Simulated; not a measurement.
# Timings for AlSiNH3Cl: HF and r²SCAN

AlSiNH3Cl (SMILES [AlH2][N]=[SiH]Cl) has 7 atoms, and is taken here as neutral and with spin multiplicity 1. A run at the r²SCAN-D4/def2-SVP level (83 basis functions) took 0.72 s, on 2 threads of an Intel Xeon 6975P-C (Granite Rapids). Every run below took under ten seconds.

Neighbour distances include: Si–Cl 2.01 Å, Si–N 1.62 Å, Al–N 1.79 Å, Si–H 1.45 Å. Single points, computed with an electronic-structure code. Each run used 2 threads of an Intel Xeon 6975P-C (Granite Rapids).
- r²SCAN-D4 (def2-SVP, 83 functions; no search from other starts): 0.72 s; energy −1048.24610 hartree, HOMO–LUMO gap 3.33 eV
- HF (STO-3G, 35 functions): 0.10 s; energy −1034.66846 hartree

No cost ratio is given, since the runs differ in settings.

The r²SCAN-D4/def2-SVP run was launched with `dft run input.yaml --threads 2 --pin off --max-ram 4350MiB --events-out events.jsonl --progress --plain --runs-dir runs`.

Times are wall-clock times, each measured once on a host shared with other jobs, which makes it rough. The program was a development build of December 2026, and later builds may differ in speed. Unless noted, its times include a search for a lower state from other starts. Results belong to these settings; their convergence is not shown here.
